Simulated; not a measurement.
# Timings for Al11BiN12: r²SCAN and HSE06

The system is a supercell of composition Al11BiN12. A run at the HSE06 level (24 atoms, 1×1×1 shifted k mesh) finished in 6.7 s, on one NVIDIA H100 GPU and 4 threads of an AMD EPYC 7R13 (Zen 3).

Cell: 24 atoms, edges of 6.191, 6.191 and 9.287 Å, angles of 60°, 10.49 Å³ per atom. Single points with forces, populations and analysis of states, computed with an electronic-structure code. Settings: a 1×1×1 shifted k mesh; no spin polarisation; symmetry off.
- r²SCAN (plane waves to 500 eV with PAW): 5.9 s on 4 threads of an AMD EPYC 7R13 (Zen 3); gap 1.85 eV, largest force 0.137 eV/Å
- HSE06 (plane waves to 420 eV with PAW): 6.7 s on one NVIDIA H100 GPU and 4 threads of an AMD EPYC 7R13 (Zen 3); gap 2.43 eV, largest force 0.261 eV/Å

No ratio is drawn from the two times, since the runs differ in hardware and settings. At one k point in this cell, the results of HSE06 may be off.

The HSE06 run was launched with `dft run in.yaml --threads 4 --pin off --max-ram 42750MiB --runs-dir r --events-out ev --progress --plain --backend cuda --devices 0, --max-vram 37GiB`.

Each time is the wall time of a single run on a shared host, where other jobs can slow it. Other jobs may have used the GPU too. The times of the program are those of a development build of December 2026. Gaps lie between the cell's highest filled and lowest empty level on the k mesh. The 1×1×1 mesh is coarse, and a denser one would cost more. The results hold for the settings shown, and need not be converged.
